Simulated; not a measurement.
# What PBE and CCSD(T) cost for CHBr2

CHBr2 (SMILES Br[CH+]Br) has 4 atoms, and is taken here with a charge of +1 and with spin multiplicity 1. A run at the CCSD(T)/def2-TZVPP level (141 basis functions) needed 25 s, on 2 threads of an Intel Xeon Platinum 8259CL (Cascade Lake). Every run below took under a minute.

Neighbour distances: C–Br 1.77 to 1.78 Å, C–H 1.09 Å. Single points, run with an electronic-structure code. Settings: def2-TZVPP (141 functions). Hardware for each run: 2 threads of an Intel Xeon Platinum 8259CL (Cascade Lake).

| Method | Energy (hartree) | Correlation energy (hartree) | HOMO–LUMO gap (eV) | Wall time | Notes |
| --- | --- | --- | --- | --- | --- |
| PBE-D4 | −5185.86270 | – | – | 1.5 s |  |
| r²SCAN-D4 | −5186.62105 | – | – | 2.8 s |  |
| B3LYP-D4 | −5186.73293 | – | – | 2.4 s |  |
| PBE0-D4 | −5186.03195 | – | 4.90 | 2.2 s |  |
| ωB97M-V | −5186.36536 | – | – | 6.5 s |  |
| CCSD(T) | −5183.68680 | −0.74234 | – | 25 s | 19 frozen orbitals |

At the same numerical settings on the same kind of machine, r²SCAN-D4 took about 1.8 times as long as PBE-D4, ωB97M-V about 4.3 times and CCSD(T) about 16 times.

The CCSD(T) run was launched with `dft run in.yaml --threads 2 --pin off --events-out ev --progress --plain --max-ram 4352MiB`.

Times are wall-clock times, each measured once on a host shared with other jobs, which makes it rough. The times of the program are those of a development build of December 2026. Unless noted, its times include a search for a lower state from other starts. The results hold for the settings shown, and need not be converged.
